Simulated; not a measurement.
# C6H12O: results and run times by method

C6H12O (SMILES C=CCC(C)OC) has 19 atoms, and is taken here as neutral and with spin multiplicity 1. A run at the CCSD(T)/def2-SVP level (158 basis functions) took 2.4 min, on 2 threads of an Intel Xeon at 2.5 GHz (Skylake/Cascade Lake). Every run below took under five minutes.

Neighbour distances: C–O 1.40 to 1.42 Å, C–C 1.34 to 1.53 Å, C–H 1.09 to 1.11 Å. Single points, computed with an electronic-structure code. Each run used 2 threads of an Intel Xeon at 2.5 GHz (Skylake/Cascade Lake).
- MP2 (def2-TZVPP, 385 functions; 7 frozen orbitals): 45 s; energy −310.40132 hartree, correlation energy −1.26086 hartree
- CCSD(T) (def2-SVP, 158 functions; 7 frozen orbitals): 2.4 min; energy −309.93536 hartree, correlation energy −1.14082 hartree

No cost ratio is given, since the runs differ in settings.

Another geometry was used too. Neighbour distances: C–O 1.40 to 1.42 Å, C–C 1.32 to 1.54 Å, C–H 1.08 to 1.10 Å. Single point, computed with an electronic-structure code. Settings: def2-SVP (158 functions); no search from other starts. r²SCAN-D4 took 7.2 s on 2 threads of an Intel Xeon at 2.5 GHz (Skylake/Cascade Lake). Result: energy −310.62795 hartree, HOMO–LUMO gap 5.60 eV.

The CCSD(T)/def2-SVP run was launched with `dft run input.yaml --threads 2 --pin off --max-ram 5220MiB --events-out events.jsonl --progress --plain --runs-dir runs`.

Times are wall-clock times, each measured once on a host shared with other jobs, which makes it rough. The times of the program are those of a development build of December 2026. Unless noted, its times include a search for a lower state from other starts. The results hold for the settings shown, and need not be converged.
